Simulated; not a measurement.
The cost of calculations on GaBSiH2

GaBSiH2 has 5 atoms, and is taken here as neutral and with spin multiplicity 1. A run at the CCSD(T)/def2-TZVPP level (149 basis functions) finished in 56 s, on 1 thread of an Intel Xeon at 2.5 GHz (Skylake/Cascade Lake). Every run below took under a minute.

Neighbour distances include: Ga–Si 2.85 Å, Ga–B 2.46 Å, B–Si 1.82 Å, Si–H 1.76 Å. Single points, run with an electronic-structure code. Hardware for each run: 1 thread of an Intel Xeon at 2.5 GHz (Skylake/Cascade Lake).

Method   Basis                       Energy (hartree)  Correlation energy (hartree)  HOMO–LUMO gap (eV)  Dipole (D)  Wall time  Notes
PBE0     def2-TZVPD (152 functions)  −2239.92537       –                             3.16                1.58        12 s       also forces
CCSD(T)  def2-TZVPP (149 functions)  −2238.42622       −0.47155                      –                   –           56 s       15 frozen orbitals

No cost ratio is given, since the runs differ in settings.

The CCSD(T)/def2-TZVPP run was launched with:
    dft run input.yaml --threads 1 --pin off --max-ram 2610MiB --events-out events.jsonl --progress --plain --runs-dir runs

Each time is the wall time of a single run on a shared host, where other jobs can slow it. The times of the program are those of a development build of December 2026. Unless noted, its times include a search for a lower state from other starts. Results belong to these settings; their convergence is not shown here.
